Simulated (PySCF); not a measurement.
# Timings for C7H11BSi: ωB97X-D and PBE0

C7H11BSi (SMILES [SiH3]CC1=CC=CBC=C1) has 20 atoms, and is taken here as neutral and with spin multiplicity 1. An NMR calculation at the PBE0/pcSseg-1 level (215 basis functions) took 1.7 min in PySCF, on 1 thread of an Intel Xeon at 2.5 GHz.

Neighbour distances include: Si–C 1.90 Å, C–C 1.37 to 1.51 Å, B–C 1.52 to 1.53 Å, Si–H 1.49 to 1.50 Å. NMR calculations, run with PySCF 2.14.0 (with in-house routines). Settings: pcSseg-1 (215 functions); density fitting. Hardware for each run: 1 thread of an Intel Xeon at 2.5 GHz.
- PBE0 (also field gradients and a triplet excitation): 1.7 min; mean C shielding 47.2 ppm, mean H shielding 25.52 ppm, HOMO–LUMO gap 4.91 eV
- ωB97X-D: 2.2 min; mean C shielding 47.2 ppm, mean H shielding 25.70 ppm, HOMO–LUMO gap 8.24 eV

No ratio is drawn from the two times, since the runs differ in settings.

Times are wall-clock times, each measured once on a shared host, where other jobs can slow it. Results belong to these settings; their convergence is not shown here.
